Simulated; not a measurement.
# Timings for SiH4O3: HF and r²SCAN

SiH4O3 (SMILES O.O=[SiH]O) has 8 atoms, and is taken here as neutral and with spin multiplicity 1. A run at the r²SCAN-D4/def2-SVP level (80 basis functions) needed 1.9 s, on 2 threads of an Arm Neoverse N1.

Neighbour distances: Si–O 1.51 to 1.60 Å, Si–H 1.44 Å, O–H 0.96 to 0.97 Å. No bond of normal length joins SiH2O2 and H2O, which come within 2.01 Å. Single points, run with an electronic-structure code. Each run used 2 threads of an Arm Neoverse N1.

| Method | Basis | Energy (hartree) | Wall time | Notes |
| --- | --- | --- | --- | --- |
| r²SCAN-D4 | def2-SVP (80 functions) | −517.21158 | 1.9 s | no search from other starts |
| HF | STO-3G (28 functions) | −509.34795 | 0.16 s |  |

No ratio is drawn from the two times, since the runs differ in settings.

The r²SCAN-D4/def2-SVP run was launched with `dft run input.yaml --threads 2 --pin off --max-ram 4350MiB --events-out events.jsonl --progress --plain --runs-dir runs`.

Times are wall-clock times, each measured once on a host shared with other jobs, which makes it rough. The program was a development build of December 2026, and later builds may differ in speed. Unless noted, its times include a search for a lower state from other starts. Results belong to these settings; their convergence is not shown here.
